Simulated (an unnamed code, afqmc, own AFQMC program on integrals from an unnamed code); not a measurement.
# What PBE cost for SiNH4

SiNH4 has 6 atoms, and is taken here as neutral and with spin multiplicity 2.

Neighbour distances: Si–H 1.44 to 1.53 Å, N–H 1.01 Å. No bond of normal length joins NH2 and SiH2, which come within 1.69 Å. The geometry need not be a minimum. Single points, run with the unnamed code.

| Method | Basis | Energy (hartree) | Correlation energy (hartree) | Dipole (D) | Wall time | Hardware | Notes |
| --- | --- | --- | --- | --- | --- | --- | --- |
| PBE | cc-pVDZ (52 functions) | −346.24538 | – | – | 4.2 s | 1 thread, Arm Neoverse V1 | unrestricted |
| r²SCAN | cc-pVDZ (52 functions) | −346.40861 | – | 1.54 | 10 s | 1 thread, Arm Neoverse V1 | unrestricted; also forces |
| HF | cc-pVDZ (52 functions) | −345.56301 | – | – | 1.7 s | 1 thread, Arm Neoverse V1 | unrestricted |
| B3LYP | cc-pVDZ (52 functions) | −346.49496 | – | – | 2.6 s | 1 thread, Arm Neoverse V1 | unrestricted |
| r²SCAN0 | cc-pVDZ (52 functions) | −346.39824 | – | – | 11 s | 1 thread, Arm Neoverse V1 | unrestricted |
| ωB97M-V | cc-pVDZ (52 functions) | −346.40800 | – | 1.63 | 19 s | 1 thread, Arm Neoverse V1 | unrestricted; also forces |
| B2PLYP | cc-pVDZ (52 functions) | −346.27739 | – | – | 6.5 s | 1 thread, Arm Neoverse V1 | 6 frozen orbitals; unrestricted |
| MP2 | STO-3G (18 functions) | −341.53300 | −0.06104 | – | 0.21 s | 1 thread, Arm Neoverse V1 | 6 frozen orbitals; unrestricted |
| RPA@PBE | cc-pVDZ (52 functions) | −345.99514 | −0.47707 | – | 8.0 s | 1 thread, Arm Neoverse V1 | 6 frozen orbitals; unrestricted |
| MRCISD+Q(3,3) | cc-pVDZ (52 functions) | −345.84526 | – | – | 1.5 s | 1 thread, Arm Neoverse V1 | frozen core; restricted open-shell |
| CCSD(T) | cc-pVDZ (52 functions) | −345.84776 | −0.28475 | – | 19 s | 1 thread, Arm Neoverse V1 | 6 frozen orbitals; unrestricted; also forces |
| CCSD(T) | def2-QZVPP (247 functions) | −345.97610 | −0.36991 | – | 39 s | 1 × NVIDIA H100 + 1 thread, AMD EPYC 7R13 (Zen 3) | 6 frozen orbitals; unrestricted |
| CCSDT(Q) | cc-pVDZ (52 functions) | −345.84993 | −0.28692 | – | 4.3 min | 1 thread, Arm Neoverse V1 | 6 frozen orbitals; unrestricted |

No ratio to PBE/cc-pVDZ is drawn for the higher levels, because of different hardware or settings or searches for a lower state. ⟨S²⟩ of the unrestricted determinant reaches 1.35, against 0.75 for a pure spin state. CCSDT(Q)/cc-pVDZ lies 2.17 millihartree below CCSD(T)/cc-pVDZ. The T1 diagnostic reaches 0.092, so coupled cluster is less dependable here than usual.

The geometry is the same as above. Single point, computed with afqmc (an in-house AFQMC program). Settings: cc-pVTZ (120 functions); unrestricted; 13 correlated electrons; integrals made beforehand; AFQMC/HF (phaseless, with the HF trial state; statistical error 1.03 millihartree). Result: energy −345.94651 hartree.

The AFQMC/HF/cc-pVTZ run was launched with `afqmc ham --method phaseless --trial hf --walkers 600 --populations 10 --least-time 40 --time-step 0.005 --steps-per-block 20 --equilibration-blocks 112 --max-blocks 4000 --target-error 0.0010500000000000002 --factor-cut 1e-05 --start spin_pure --seed 8697 --taylor-order 6`.

Times are wall-clock times, each measured once on a host shared with other jobs, which makes it rough. Other jobs may have used the GPU too. The unnamed code was a development build of December 2026, and later builds may differ in speed. Unless noted, its times include a search for a lower state from other starts. The results hold for the settings shown, and need not be converged.
